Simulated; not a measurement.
What HF and r²SCAN cost for CHBMgS

CHBMgS (SMILES [MgH][B]=C=S) has 5 atoms, and is taken here as neutral and with spin multiplicity 3, which need not be its ground state. A run at the r²SCAN-D4/def2-SVP level (69 basis functions) took 3.6 s, on 1 thread of an Arm Neoverse V1. Every run below took under ten seconds.

Neighbour distances: C–S 1.60 Å, Mg–B 2.11 Å, B–C 1.38 Å, Mg–H 1.67 Å. Single points, run with an electronic-structure code. Settings: unrestricted. Hardware for each run: 1 thread of an Arm Neoverse V1.

Method     Basis                    Energy (hartree)  Wall time  Notes
r²SCAN-D4  def2-SVP (69 functions)  −661.38581        3.6 s      no search from other starts
HF         STO-3G (29 functions)    −652.51102        3.3 s

No cost ratio is given, since the runs differ in settings.

The r²SCAN-D4/def2-SVP run was launched with:
    dft run input.yaml --threads 1 --pin off --max-ram 2610MiB --events-out events.jsonl --progress --plain --runs-dir runs

Each time is the wall time of a single run on a host shared with other jobs, which makes it rough. The program was a development build of December 2026, and later builds may differ in speed. Unless noted, its times include a search for a lower state from other starts. The results hold for the settings shown, and need not be converged.
